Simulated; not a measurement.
# How long does CCSD(T) take for C4H2Br2F2?

C4H2Br2F2 (SMILES FC1=C(F)C(Br)(Br)C1) has 10 atoms, and is taken here as neutral and with spin multiplicity 1. A run at the CCSD(T)/def2-SVP level (158 basis functions) needed 2.2 min, on 4 threads of an Arm Neoverse N1.

Neighbour distances: C–Br 1.96 Å, C–F 1.31 Å, C–C 1.34 to 1.57 Å, C–H 1.10 Å. Single points, computed with an electronic-structure code. Hardware for each run: 4 threads of an Arm Neoverse N1.

| Method | Basis | Energy (hartree) | Correlation energy (hartree) | Wall time | Notes |
| --- | --- | --- | --- | --- | --- |
| MP2 | def2-TZVPP (310 functions) | −5498.08251 | −1.68004 | 22 s | 24 frozen orbitals |
| CCSD(T) | def2-SVP (158 functions) | −5496.76375 | −1.41826 | 2.2 min | 24 frozen orbitals |

No ratio is drawn from the two times, since the runs differ in settings.

Another geometry was used too. Neighbour distances: C–Br 1.95 Å, C–F 1.32 Å, C–C 1.33 to 1.55 Å, C–H 1.09 Å. Single point, computed with an electronic-structure code. Settings: def2-SVP (158 functions); no search from other starts. r²SCAN-D4 took 4.2 s on 4 threads of an Arm Neoverse N1. Result: energy −5500.47859 hartree.

The CCSD(T)/def2-SVP run was launched with `dft run input.yaml --threads 4 --pin off --max-ram 7830MiB --events-out events.jsonl --progress --plain --runs-dir runs`.

Each time is the wall time of a single run on a shared host, where other jobs can slow it. The program was a development build of December 2026, and later builds may differ in speed. Unless noted, its times include a search for a lower state from other starts. The results hold for the settings shown, and need not be converged.
